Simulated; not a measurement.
# C2HGaN: results and run times by method

C2HGaN has 5 atoms, and is taken here with a charge of +1 and with spin multiplicity 1. A run at the r²SCAN-D4/def2-SVP level (79 basis functions) needed 0.62 s, on 1 thread of an AMD EPYC 9R45 (Zen 5).

Neighbour distances: C–N 1.30 to 1.38 Å, C–C 1.39 Å, C–H 1.07 Å. No bond of normal length joins C2HN and Ga, which come within 2.57 Å. Single points, run with an electronic-structure code. Hardware for each run: 1 thread of an AMD EPYC 9R45 (Zen 5).

| Method | Basis | Energy (hartree) | Wall time | Notes |
| --- | --- | --- | --- | --- |
| r²SCAN-D4 | def2-SVP (79 functions) | −2055.58440 | 0.62 s | no search from other starts |
| HF | STO-3G (34 functions) | −2029.60871 | 0.42 s |  |

No ratio is drawn from the two times, since the runs differ in settings.

The r²SCAN-D4/def2-SVP run was launched with `dft run input.yaml --threads 1 --pin off --max-ram 2610MiB --events-out events.jsonl --progress --plain --runs-dir runs`.

Each time is the wall time of a single run on a host shared with other jobs, which makes it rough. The times of the program are those of a development build of December 2026. Unless noted, its times include a search for a lower state from other starts. Results belong to these settings; their convergence is not shown here.
